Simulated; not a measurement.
# What PBE and PBE0 cost for Be2Te3

Be2Te3 has 5 atoms, and is taken here as neutral and with spin multiplicity 3, which need not be its ground state. A run at the PBE0-D4/def2-TZVPD level (221 basis functions) took 25 s, on 4 threads of an Arm Neoverse V2. Every run below took under a minute.

Neighbour distances: Be–Te 2.21 to 2.46 Å, Be–Be 2.23 Å. Single points, computed with an electronic-structure code. Settings: def2-TZVPD (221 functions); unrestricted; no search from other starts; core potential. Each run used 4 threads of an Arm Neoverse V2.

| Method | Energy (hartree) | Wall time | Notes |
| --- | --- | --- | --- |
| PBE-D4 | −833.62509 | 6.0 s | started from an earlier run |
| r²SCAN-D4 | −833.99560 | 14 s | started from an earlier run |
| PBE0-D4 | −833.68230 | 25 s |  |

No ratio to PBE-D4 is drawn for r²SCAN-D4 or PBE0-D4, because of different settings or a start from an earlier run.

The PBE0-D4 run was launched with `dft run in.yaml --threads 4 --pin off --events-out ev --progress --plain --max-ram 4787MiB`.

Times are wall-clock times, each measured once on a shared host, where other jobs can slow it. The program was a development build of December 2026, and later builds may differ in speed. The results hold for the settings shown, and need not be converged.
